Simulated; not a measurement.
# CH6BrN: results and run times by method

CH6BrN (SMILES Br.CN) has 9 atoms, and is taken here as neutral and with spin multiplicity 1. A run at the CCSD(T)/def2-TZVPPD level (233 basis functions) needed 2.4 min, on 4 threads of an Arm Neoverse V1. Every run below took under five minutes.

Neighbour distances: C–N 1.47 Å, Br–H 1.76 Å, N–H 1.02 Å, C–H 1.09 Å. No bond of normal length joins HBr and CH5N, which come within 1.50 Å. Single points, computed with an electronic-structure code. Settings: def2-TZVPPD (233 functions). Each one ran with 4 threads of an Arm Neoverse V1.

| Method | Energy (hartree) | Correlation energy (hartree) | HOMO–LUMO gap (eV) | Wall time | Notes |
| --- | --- | --- | --- | --- | --- |
| PBE-D4 | −2670.15855 | – | – | 2.2 s |  |
| r²SCAN-D4 | −2670.59522 | – | – | 4.3 s |  |
| B3LYP-D4 | −2670.71270 | – | – | 2.8 s |  |
| PBE0-D4 | −2670.25676 | – | 6.36 | 2.7 s |  |
| ωB97M-V | −2670.46010 | – | – | 9.5 s |  |
| CCSD(T) | −2669.02008 | −0.76329 | – | 2.4 min | 11 frozen orbitals |

With matching settings and hardware, r²SCAN-D4 took about 2.0 times as long as PBE-D4, ωB97M-V about 4.4 times and CCSD(T) about 66 times.

The CCSD(T) run was launched with `dft run in.yaml --threads 4 --pin off --events-out ev --progress --plain --max-ram 9574MiB`.

Each time is the wall time of a single run on a host shared with other jobs, which makes it rough. The times of the program are those of a development build of December 2026. Unless noted, its times include a search for a lower state from other starts. Results belong to these settings; their convergence is not shown here.
